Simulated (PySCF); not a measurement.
# The cost of calculations on CH3AlNO2

CH3AlNO2 has 8 atoms, and is taken here with a charge of +3 and with spin multiplicity 1. An NMR calculation at the PBE0/pcSseg-2 level (229 basis functions) finished in 23 s in PySCF, on 1 thread of an Arm Neoverse V2. Every run below took under a minute.

Neighbour distances: Al–O 1.71 Å, Al–N 1.89 Å, C–O 1.12 to 1.23 Å, N–H 1.05 Å. TDDFT calculation with polarisability, computed with PySCF 2.14.0 (with in-house routines). Settings: def2-SVPD (134 functions); density fitting. CAM-B3LYP (6 singlets and 2 triplets) took 11 s on 1 thread of an Arm Neoverse V2. Result: lowest singlet excitation 6.40 eV, HOMO–LUMO gap 9.51 eV.

The geometry is the same as above. NMR calculation with field gradients, computed with PySCF 2.14.0 (with in-house routines). Settings: pcSseg-2 (229 functions); density fitting. PBE0 took 23 s on 1 thread of an Arm Neoverse V2. Result: mean C shielding 64.8 ppm, mean H shielding 24.32 ppm, HOMO–LUMO gap 6.93 eV.

Each time is the wall time of a single run on a host shared with other jobs, which makes it rough. The results hold for the settings shown, and need not be converged.
